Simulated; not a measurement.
# InAlSiH4: results and run times by method

InAlSiH4 has 7 atoms, and is taken here as neutral and with spin multiplicity 1. A run at the r²SCAN-D4/def2-SVP level (82 basis functions) needed 2.2 s, on 1 thread of an Intel Xeon 6975P-C (Granite Rapids). Every run below took under ten seconds.

Neighbour distances include: In–Si 2.79 Å, In–Al 3.06 Å, Al–Si 2.48 Å, In–H 2.02 Å. Single points, run with an electronic-structure code. Each one ran with 1 thread of an Intel Xeon 6975P-C (Granite Rapids).

| Method | Basis | Energy (hartree) | HOMO–LUMO gap (eV) | Wall time | Notes |
| --- | --- | --- | --- | --- | --- |
| r²SCAN-D4 | def2-SVP (82 functions) | −724.19243 | 1.53 | 2.2 s | no search from other starts; core potential |
| HF | STO-3G (49 functions) | −6209.60029 | – | 0.91 s |  |

No ratio is drawn from the two times, since the runs differ in settings.

The r²SCAN-D4/def2-SVP run was launched with `dft run input.yaml --threads 1 --pin off --max-ram 2610MiB --events-out events.jsonl --progress --plain --runs-dir runs`.

Times are wall-clock times, each measured once on a shared host, where other jobs can slow it. The times of the program are those of a development build of December 2026. Unless noted, its times include a search for a lower state from other starts. The results hold for the settings shown, and need not be converged.
